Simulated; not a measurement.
# What MP2 and CCSD(T) cost for NaGePNH5

NaGePNH5 has 9 atoms, and is taken here as neutral and with spin multiplicity 1. A run at the CCSD(T)/def2-SVP level (104 basis functions) took 18 s, on 2 threads of an Intel Xeon at 2.5 GHz (Skylake/Cascade Lake). Every run below took under a minute.

Neighbour distances include: Ge–P 2.45 Å, Na–Ge 2.93 Å, Na–P 2.70 Å, P–N 1.72 Å. Single points, computed with an electronic-structure code. Hardware for each run: 2 threads of an Intel Xeon at 2.5 GHz (Skylake/Cascade Lake).

| Method | Basis | Energy (hartree) | Correlation energy (hartree) | Wall time | Notes |
| --- | --- | --- | --- | --- | --- |
| MP2 | def2-TZVPP (223 functions) | −2636.17401 | −0.80947 | 16 s | 16 frozen orbitals |
| CCSD(T) | def2-SVP (104 functions) | −2635.44012 | −0.58978 | 18 s | 16 frozen orbitals |

No cost ratio is given, since the runs differ in settings.

The CCSD(T)/def2-SVP run was launched with `dft run input.yaml --threads 2 --pin off --max-ram 4350MiB --events-out events.jsonl --progress --plain --runs-dir runs`.

Each time is the wall time of a single run on a host shared with other jobs, which makes it rough. The program was a development build of December 2026, and later builds may differ in speed. Unless noted, its times include a search for a lower state from other starts. The results hold for the settings shown, and need not be converged.
